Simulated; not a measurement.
# CH6SSn at 11 levels of theory: results, times and hardware

CH6SSn has 9 atoms, and is taken here as neutral and with spin multiplicity 1. A run at the CCSD(T)/def2-TZVPP level (207 basis functions) took 73 s, on 4 threads of an Arm Neoverse V2. Every run below took under five minutes.

Neighbour distances include: Sn–S 2.92 Å, Sn–C 2.01 Å, Sn–H 1.71 Å, S–H 1.34 to 1.45 Å. The geometry comes from a search for a transition state. Single points, computed with an electronic-structure code. Settings: core potential. Hardware for each run: 4 threads of an Arm Neoverse V2.

| Method | Basis | Energy (hartree) | Correlation energy (hartree) | HOMO–LUMO gap (eV) | Wall time | Notes |
| --- | --- | --- | --- | --- | --- | --- |
| BLYP-D4 | def2-TZVPP (207 functions) | −654.06614 | – | – | 1.6 s |  |
| PBE-D4 | def2-TZVPP (207 functions) | −653.90853 | – | – | 1.4 s |  |
| B97M-V | def2-TZVPP (207 functions) | −654.03788 | – | – | 6.5 s |  |
| r²SCAN-D4 | def2-TZVPP (207 functions) | −654.16347 | – | – | 3.3 s |  |
| B3LYP-D4 | def2-TZVPP (207 functions) | −654.24437 | – | – | 1.9 s |  |
| PBE0-D4 | def2-TZVPP (207 functions) | −653.95240 | – | 3.99 | 2.2 s |  |
| ωB97M-V | def2-TZVPP (207 functions) | −654.02021 | – | – | 6.5 s |  |
| B2PLYP | def2-TZVPP (207 functions) | −653.75131 | – | – | 4.0 s | 10 frozen orbitals |
| MP2 | def2-QZVPP (389 functions) | −653.12058 | −0.96113 | – | 15 s | 10 frozen orbitals |
| RPA@PBE | def2-TZVPP (207 functions) | −653.24884 | −1.15457 | – | 4.2 s | 10 frozen orbitals |
| CCSD(T) | def2-TZVPP (207 functions) | −652.92711 | −0.78312 | – | 73 s | 10 frozen orbitals |

With matching settings and hardware, B2PLYP/def2-TZVPP took about 2.8 times as long as PBE-D4/def2-TZVPP, RPA@PBE/def2-TZVPP about 2.9 times and CCSD(T)/def2-TZVPP about 50 times. No ratio to PBE-D4/def2-TZVPP is drawn for MP2/def2-QZVPP, since the runs differ in settings.

The CCSD(T)/def2-TZVPP run was launched with `dft run in.yaml --threads 4 --pin off --events-out ev --progress --plain --max-ram 9574MiB`.

Each time is the wall time of a single run on a shared host, where other jobs can slow it. The times of the program are those of a development build of December 2026. Unless noted, its times include a search for a lower state from other starts. The results hold for the settings shown, and need not be converged.
